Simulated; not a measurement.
# C30H20N6S2: results and run times by method

C30H20N6S2 has 58 atoms, and is taken here with a charge of +1 and with spin multiplicity 2. A run at the PBE0-D4/def2-SVP level (640 basis functions) finished in 14 s, on one NVIDIA H100 GPU and 2 threads of an AMD EPYC 7R13 (Zen 3). Every run below took under a minute.

Neighbour distances include: C–S 1.77 Å, C–N 1.33 to 1.35 Å, C–C 1.39 to 1.48 Å, S–H 1.36 Å. Single points, computed with an electronic-structure code. Settings: def2-SVP (640 functions); unrestricted; no search from other starts; density fitting. Each run used one NVIDIA H100 GPU and 2 threads of an AMD EPYC 7R13 (Zen 3).
- PBE-D4 (started from an earlier run): 12 s; energy −2276.56080 hartree
- PBE0-D4: 14 s; energy −2276.67627 hartree

No cost ratio is given, since the runs differ in settings.

The PBE0-D4 run was launched with `dft run in.yaml --threads 2 --pin off --events-out ev --progress --plain --max-ram 32768MiB --backend cuda --devices 0, --max-vram 18GiB`.

Times are wall-clock times, each measured once on a host shared with other jobs, which makes it rough. Other jobs may have used the GPU too. The program was a development build of December 2026, and later builds may differ in speed. The results hold for the settings shown, and need not be converged.
